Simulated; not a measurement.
# CH5AlN: results and run times by method

CH5AlN has 8 atoms, and is taken here with a charge of +1 and with spin multiplicity 1. A run at the CCSD(T)/def2-TZVPP level (174 basis functions) needed 23 s, on 2 threads of an Arm Neoverse V1. Every run below took under a minute.

Neighbour distances: Al–N 2.13 Å, C–N 1.49 Å, N–H 1.02 Å, C–H 1.09 Å. Single points, computed with an electronic-structure code. Settings: def2-TZVPP (174 functions). Each one ran with 2 threads of an Arm Neoverse V1.

| Method | Energy (hartree) | Correlation energy (hartree) | HOMO–LUMO gap (eV) | Wall time | Notes |
| --- | --- | --- | --- | --- | --- |
| PBE-D4 | −337.84490 | – | – | 1.9 s |  |
| r²SCAN-D4 | −338.01091 | – | – | 3.7 s |  |
| B3LYP-D4 | −338.14109 | – | – | 2.4 s |  |
| PBE0-D4 | −337.87724 | – | 5.52 | 2.4 s |  |
| ωB97M-V | −338.04406 | – | – | 7.5 s |  |
| CCSD(T) | −337.47384 | −0.49121 | – | 23 s | 7 frozen orbitals |

On like hardware and at like settings, r²SCAN-D4 took about 2.0 times as long as PBE-D4, ωB97M-V about 4.1 times and CCSD(T) about 12 times.

The CCSD(T) run was launched with `dft run in.yaml --threads 2 --pin off --events-out ev --progress --plain --max-ram 4352MiB`.

Each time is the wall time of a single run on a shared host, where other jobs can slow it. The program was a development build of December 2026, and later builds may differ in speed. Unless noted, its times include a search for a lower state from other starts. Results belong to these settings; their convergence is not shown here.
